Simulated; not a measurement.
# CH3F3Si: results and run times by method

CH3F3Si has 8 atoms, and is taken here as neutral and with spin multiplicity 3, which need not be its ground state. A run at the PBE0-D4/def2-TZVP level (179 basis functions) needed 5.5 s, on 4 threads of an Arm Neoverse V2.

Neighbour distances: Si–F 1.62 Å, Si–C 1.84 Å, C–H 1.11 Å. Single points, computed with an electronic-structure code. Settings: def2-TZVP (179 functions); unrestricted; no search from other starts. Hardware for each run: 4 threads of an Arm Neoverse V2.

| Method | Energy (hartree) | Wall time | Notes |
| --- | --- | --- | --- |
| PBE-D4 | −628.51578 | 2.7 s | started from an earlier run |
| r²SCAN-D4 | −628.81841 | 7.0 s | started from an earlier run |
| PBE0-D4 | −628.52508 | 5.5 s |  |

No ratio to PBE-D4 is drawn for r²SCAN-D4 or PBE0-D4, because of different settings or a start from an earlier run.

The PBE0-D4 run was launched with `dft run in.yaml --threads 4 --pin off --events-out ev --progress --plain --max-ram 3916MiB`.

Times are wall-clock times, each measured once on a shared host, where other jobs can slow it. The times of the program are those of a development build of December 2026. The results hold for the settings shown, and need not be converged.
